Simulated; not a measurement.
# The cost of calculations on InBH3F

InBH3F has 6 atoms, and is taken here as neutral and with spin multiplicity 1. A run at the CCSD(T)/def2-TZVPP level (154 basis functions) took 36 s, on 2 threads of an Arm Neoverse V2. Every run below took under a minute.

Neighbour distances: In–B 2.43 Å, B–F 1.35 Å, In–H 1.79 Å, B–H 1.22 Å. Single points, run with an electronic-structure code. Settings: def2-TZVPP (154 functions); core potential. Each run used 2 threads of an Arm Neoverse V2.

| Method | Energy (hartree) | Correlation energy (hartree) | HOMO–LUMO gap (eV) | Wall time | Notes |
| --- | --- | --- | --- | --- | --- |
| PBE-D4 | −316.56456 | – | – | 1.6 s |  |
| r²SCAN-D4 | −316.70943 | – | – | 2.9 s |  |
| B3LYP-D4 | −316.78651 | – | – | 2.3 s |  |
| PBE0-D4 | −316.56638 | – | 4.24 | 1.9 s |  |
| ωB97M-V | −316.59629 | – | – | 7.5 s |  |
| CCSD(T) | −315.82652 | −0.68623 | – | 36 s | 6 frozen orbitals |

On like hardware and at like settings, r²SCAN-D4 took about 1.9 times as long as PBE-D4, ωB97M-V about 4.8 times and CCSD(T) about 23 times.

The CCSD(T) run was launched with `dft run in.yaml --threads 2 --pin off --events-out ev --progress --plain --max-ram 4352MiB`.

Each time is the wall time of a single run on a host shared with other jobs, which makes it rough. The times of the program are those of a development build of December 2026. Unless noted, its times include a search for a lower state from other starts. Results belong to these settings; their convergence is not shown here.
